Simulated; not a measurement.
# The cost of calculations on CH3NZn

CH3NZn has 6 atoms, and is taken here as neutral and with spin multiplicity 1. A run at the CCSD(T)/def2-TZVP level (128 basis functions) took 88 s, on 1 thread of an AMD EPYC (Zen 3). Every run below took under five minutes.

Neighbour distances: Zn–N 2.41 Å, C–N 1.27 Å, N–H 1.03 Å, C–H 1.09 to 1.10 Å. Single points, computed with an electronic-structure code. Each one ran with 1 thread of an AMD EPYC (Zen 3).

| Method | Basis | Energy (hartree) | Correlation energy (hartree) | HOMO–LUMO gap (eV) | Dipole (D) | Wall time | Notes |
| --- | --- | --- | --- | --- | --- | --- | --- |
| PBE0 | def2-TZVPD (152 functions) | −1873.69116 | – | 3.61 | 4.39 | 11 s | also forces |
| CCSD(T) | def2-TZVP (128 functions) | −1872.86169 | −0.99702 | – | – | 88 s | 7 frozen orbitals |

No ratio is drawn from the two times, since the runs differ in settings.

Another geometry was used too. Neighbour distances: Zn–N 2.24 Å, C–N 1.28 Å, N–H 1.02 Å, C–H 1.08 to 1.09 Å. Single point, computed with an electronic-structure code. Settings: def2-SVP (74 functions); no search from other starts. r²SCAN-D4 took 4.2 s on 1 thread of an AMD EPYC (Zen 3). Result: energy −1873.60184 hartree, HOMO–LUMO gap 2.22 eV.

The CCSD(T)/def2-TZVP run was launched with `dft run input.yaml --threads 1 --pin off --max-ram 2610MiB --events-out events.jsonl --progress --plain --runs-dir runs`.

Each time is the wall time of a single run on a host shared with other jobs, which makes it rough. The times of the program are those of a development build of December 2026. Unless noted, its times include a search for a lower state from other starts. Results belong to these settings; their convergence is not shown here.
